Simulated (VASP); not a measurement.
# The cost of calculations on Li2TiO2

The system is a crystal of composition Li2TiO2. A run at the r²SCAN level (5 atoms, 8×8×10 k mesh) finished in 46 min in VASP, with 1 MPI rank on a virtual AMD Turin.

Cell: 5 atoms, space group Cmmm, edges of 5.279, 5.279 and 2.989 Å, angles of 90°, 90° and 136.5°, 11.46 Å³ per atom. Single points with forces and stress, run with VASP 6.6.1. Settings: an 8×8×10 k mesh.

| Method | Basis | Gap (eV) | Pressure (GPa) | Largest force (eV/Å) | Wall time | Hardware | Notes |
| --- | --- | --- | --- | --- | --- | --- | --- |
| PBE | PAW (Li_sv, O, Ti_sv), 750 eV | none | 0.1 | 0.052 | 15 min | 1 MPI rank, Intel Xeon (Emerald Rapids) | spin-polarised; also populations |
| r²SCAN | PAW (Li_sv, O, Ti_sv), 830 eV | none | −1.9 | 0.063 | 46 min | 1 MPI rank, virtual AMD Turin | no spin polarisation; also fields on a grid |

No ratio is drawn from the two times, since the runs differ in hardware and settings. The time of r²SCAN includes a first step with PBE, which took 11 min. A busy host probably lengthened the run of r²SCAN.

Each step of the r²SCAN run was launched with `mpirun -np 1 vasp_std > vasp.out`.

Times are wall-clock times, each measured once on a shared host, where other jobs can slow it. Results belong to these settings; their convergence is not shown here.
